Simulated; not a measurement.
# Timings for Cu2Te2: PBE, PBE0 and more

Cu2Te2 has 4 atoms, and is taken here with a charge of +1 and with spin multiplicity 2. A run at the PBE0-D4/def2-TZVP level (190 basis functions) finished in 11 s, on 4 threads of an Intel Xeon Platinum 8581C (Emerald Rapids).

Neighbour distances: Cu–Te 2.45 Å, Cu–Cu 2.56 Å. Single points, computed with an electronic-structure code. Settings: def2-TZVP (190 functions); unrestricted; no search from other starts; core potential. Hardware for each run: 4 threads of an Intel Xeon Platinum 8581C (Emerald Rapids).

| Method | Energy (hartree) | Wall time | Notes |
| --- | --- | --- | --- |
| PBE-D4 | −3816.45814 | 4.6 s | started from an earlier run |
| r²SCAN-D4 | −3817.12662 | 7.5 s | started from an earlier run |
| PBE0-D4 | −3816.46280 | 11 s |  |

No ratio to PBE-D4 is drawn for r²SCAN-D4 or PBE0-D4, because of different settings or a start from an earlier run. ⟨S²⟩ of the unrestricted determinant reaches 1.40, against 0.75 for a pure spin state.

The PBE0-D4 run was launched with `dft run in.yaml --threads 4 --pin off --events-out ev --progress --plain --max-ram 4787MiB`.

Each time is the wall time of a single run on a shared host, where other jobs can slow it. The times of the program are those of a development build of December 2026. The results hold for the settings shown, and need not be converged.
